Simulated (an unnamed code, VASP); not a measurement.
What PBE and PBE0 cost for LaNi

The system is a crystal of composition LaNi. A run at the PBE0 level (2 atoms, 3×3×3 k mesh) needed 4.3 min in VASP, with 1 MPI rank on an Intel Xeon Platinum 8375C (Ice Lake).

Cell: 2 atoms, space group Pm-3m, edges of 3.480 Å, angles of 90°, 21.08 Å³ per atom. Single points, computed with VASP 6.6.1. Settings: no spin polarisation.

Method  Basis                 k mesh    Gap (eV)  Pressure (GPa)  Wall time  Hardware                                          Notes
PBE     PAW (La, Ni), 600 eV  10×10×10  none      4.5             45 s       1 MPI rank, AMD EPYC 7R13 (Zen 3)
PBE0    PAW (La, Ni), 520 eV  3×3×3     none      −0.3            4.3 min    1 MPI rank, Intel Xeon Platinum 8375C (Ice Lake)  also fields on a grid

No cost ratio is given, since the runs differ in hardware and settings. The time of PBE0 includes a first step with PBE, which took 8.8 s. A busy host probably lengthened the run of PBE.

Another cell: 2 atoms, space group Pm-3m, edges of 3.495 Å, angles of 90°, 21.34 Å³ per atom. Single point with forces, stress, bands on a path, DOS, Bader charges, populations and fields on a grid, run with the unnamed code. Settings: plane waves to 500 eV with PAW; a 10×10×10 k mesh; no spin polarisation; started from an earlier run. r²SCAN result: no gap, pressure 2.3 GPa.

Each step of the PBE0 run was launched with:
    mpirun -np 1 vasp_std > vasp.out

Each time is the wall time of a single run on a shared host, where other jobs can slow it. The 3×3×3 mesh is coarse, and a denser one would cost more. The results hold for the settings shown, and need not be converged.
